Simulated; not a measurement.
# C2Al at 6 levels of theory: results, times and hardware

C2Al (SMILES [C]1#[C][Al]1) has 3 atoms, and is taken here as neutral and with spin multiplicity 2. A geometry optimisation at the MP2/def2-TZVPP level (104 basis functions) finished in 18 s, on 2 threads of an Arm Neoverse V2. Every run below took under five minutes.

Neighbour distances at the start: Al–C 1.92 Å, C–C 1.26 Å. Geometry optimisations, run with an electronic-structure code. Settings: unrestricted.
- PBE-D4 (def2-TZVPP, 104 functions): 9.5 s on 2 threads of an Arm Neoverse V2; energy −318.27540 hartree, dipole 3.60 D
- r²SCAN-D4 (def2-TZVPP, 104 functions): 19 s on 2 threads of an Arm Neoverse V2; energy −318.43117 hartree, dipole 3.99 D
- B3LYP-D4 (def2-TZVPP, 104 functions): 7.6 s on 2 threads of an Arm Neoverse V2; energy −318.52834 hartree, dipole 4.05 D
- B2PLYP (def2-TZVPP, 104 functions; 7 frozen orbitals): 28 s on 2 threads of an Arm Neoverse V2; energy −318.32430 hartree
- MP2 (def2-TZVPP, 104 functions; 7 frozen orbitals): 18 s on 2 threads of an Arm Neoverse V2; energy −317.86246 hartree, correlation energy −0.33423 hartree
- CCSD(T) (cc-pV(T+d)Z; 7 frozen orbitals): 63 s on 4 threads of an AMD EPYC 9R14 (Zen 4); energy −317.90017 hartree, correlation energy −0.36987 hartree

No ratio to PBE-D4/def2-TZVPP is drawn for the higher levels, because of different hardware or settings or possibly different numbers of steps. The T1 diagnostic reaches 0.052, so coupled cluster is less dependable here than usual.

The MP2/def2-TZVPP run was launched with `dft run input.yaml --threads 2 --pin off --max-ram 5120MiB --backend cpu --events-out ev --progress --plain --runs-dir out`.

Times are wall-clock times, each measured once on a shared host, where other jobs can slow it. The times of the program are those of a development build of December 2026. Unless noted, its times include a search for a lower state from other starts. Results belong to these settings; their convergence is not shown here.
